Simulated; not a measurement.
ScO: results and run times by method

ScO has 2 atoms, and is taken here with a charge of +1 and with spin multiplicity 5, which need not be its ground state. A run at the CCSD(T)/def2-QZVPP level (150 basis functions) needed 23 s, on one NVIDIA H100 GPU and 2 threads of an AMD EPYC 7R13 (Zen 3).

Neighbour distances: Sc–O 1.94 Å. Single points, run with an electronic-structure code. Settings: unrestricted.

Method    Basis                       Energy (hartree)  Correlation energy (hartree)  Wall time  Hardware                                            Notes
BLYP      def2-QZVPP (150 functions)  −835.48889        –                             18 s       1 × NVIDIA H100 + 2 threads, AMD EPYC 7R13 (Zen 3)
PBE       def2-QZVPP (150 functions)  −835.17204        –                             9.0 s      1 × NVIDIA H100 + 2 threads, AMD EPYC 7R13 (Zen 3)
B97M-V    def2-QZVPP (150 functions)  −835.26836        –                             13 s       1 × NVIDIA H100 + 2 threads, AMD EPYC 7R13 (Zen 3)
r²SCAN    def2-QZVPP (150 functions)  −835.41494        –                             9.5 s      1 × NVIDIA H100 + 2 threads, AMD EPYC 7R13 (Zen 3)
HF        def2-QZVPP (150 functions)  −834.33162        –                             20 s       1 thread, AMD EPYC 7R13 (Zen 3)
B3LYP     def2-QZVPP (150 functions)  −835.49883        –                             6.5 s      1 × NVIDIA H100 + 2 threads, AMD EPYC 7R13 (Zen 3)
PBE0      def2-QZVPP (150 functions)  −835.21903        –                             5.5 s      1 × NVIDIA H100 + 2 threads, AMD EPYC 7R13 (Zen 3)
ωB97M-V   def2-QZVPP (150 functions)  −835.41914        –                             11 s       1 × NVIDIA H100 + 2 threads, AMD EPYC 7R13 (Zen 3)
B2PLYP    def2-QZVPP (150 functions)  −835.21178        –                             4.5 s      1 × NVIDIA H100 + 2 threads, AMD EPYC 7R13 (Zen 3)  10 frozen orbitals
RPA@PBE   def2-SVP (45 functions)     −834.34428        −0.24482                      12 s       1 thread, AMD EPYC 7R13 (Zen 3)                     10 frozen orbitals
CCSD(T)   def2-QZVPP (150 functions)  −834.51916        −0.18753                      23 s       1 × NVIDIA H100 + 2 threads, AMD EPYC 7R13 (Zen 3)  10 frozen orbitals
CCSDT(Q)  def2-SVP (45 functions)     −834.24691        −0.12901                      37 s       1 thread, AMD EPYC 7R13 (Zen 3)                     10 frozen orbitals
CCSDTQ    def2-SVP (45 functions)     −834.24692        −0.12902                      50 s       1 × NVIDIA H100 + 2 threads, AMD EPYC 7R13 (Zen 3)  10 frozen orbitals

No ratio to PBE/def2-QZVPP is drawn for the higher levels, because of different hardware or settings or searches for a lower state.

The CCSD(T)/def2-QZVPP run was launched with:
    dft run in.yaml --threads 2 --pin off --events-out ev --progress --plain --max-ram 24576MiB --backend cuda --devices 0, --max-vram 18GiB

Each time is the wall time of a single run on a shared host, where other jobs can slow it. Other jobs may have used the GPU too. The program was a development build of December 2026, and later builds may differ in speed. Unless noted, its times include a search for a lower state from other starts. Results belong to these settings; their convergence is not shown here.
